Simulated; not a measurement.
# How long does RPA@PBE take for C10H14CoF6N2O4?

C10H14CoF6N2O4 has 37 atoms, and is taken here as neutral and with spin multiplicity 4, which need not be its ground state. A run at the RPA@PBE/def2-SVP level (409 basis functions) took 9.1 s, on one NVIDIA H100 GPU and 2 threads of an AMD EPYC 7R13 (Zen 3), building on an earlier run. Every run below took under a minute.

Neighbour distances include: Co–O 2.03 to 2.05 Å, Co–N 2.15 Å, C–F 1.34 to 1.35 Å, C–O 1.26 to 1.27 Å. Single points, computed with an electronic-structure code. Settings: unrestricted; no search from other starts. Each one ran with one NVIDIA H100 GPU and 2 threads of an AMD EPYC 7R13 (Zen 3).

| Method | Basis | Energy (hartree) | Correlation energy (hartree) | Dipole (D) | Wall time | Notes |
| --- | --- | --- | --- | --- | --- | --- |
| PBE-D4 | def2-TZVP (811 functions) | −2780.81197 | – | 6.77 | 10 s | density fitting; started from an earlier run; also forces |
| r²SCAN-D4 | def2-TZVP (811 functions) | −2781.85330 | – | – | 12 s | density fitting; started from an earlier run |
| HF | STO-3G (142 functions) | −2739.76541 | – | – | 3.7 s |  |
| PBE0-D4 | def2-TZVP (811 functions) | −2780.83281 | – | – | 14 s | density fitting; started from an earlier run |
| r²SCAN0-D4 | def2-TZVP (811 functions) | −2781.61559 | – | – | 19 s | density fitting; started from an earlier run |
| MP2 | def2-SVP (409 functions) | −2775.96967 | −3.81857 | – | 7.5 s | 27 frozen orbitals; started from an earlier run |
| RPA@PBE | def2-SVP (409 functions) | −2777.67375 | −5.86328 | – | 9.1 s | 27 frozen orbitals; started from an earlier run |

No ratio to PBE-D4/def2-TZVP is drawn for the higher levels, since the runs differ in settings. ⟨S²⟩ of the unrestricted determinant reaches 4.95, against 3.75 for a pure spin state.

The RPA@PBE/def2-SVP run was launched with `dft run in.yaml --threads 2 --pin off --events-out ev --progress --plain --max-ram 22528MiB --backend cuda --devices 0, --max-vram 18GiB`.

Each time is the wall time of a single run on a shared host, where other jobs can slow it. Other jobs may have used the GPU too. The program was a development build of December 2026, and later builds may differ in speed. The results hold for the settings shown, and need not be converged.
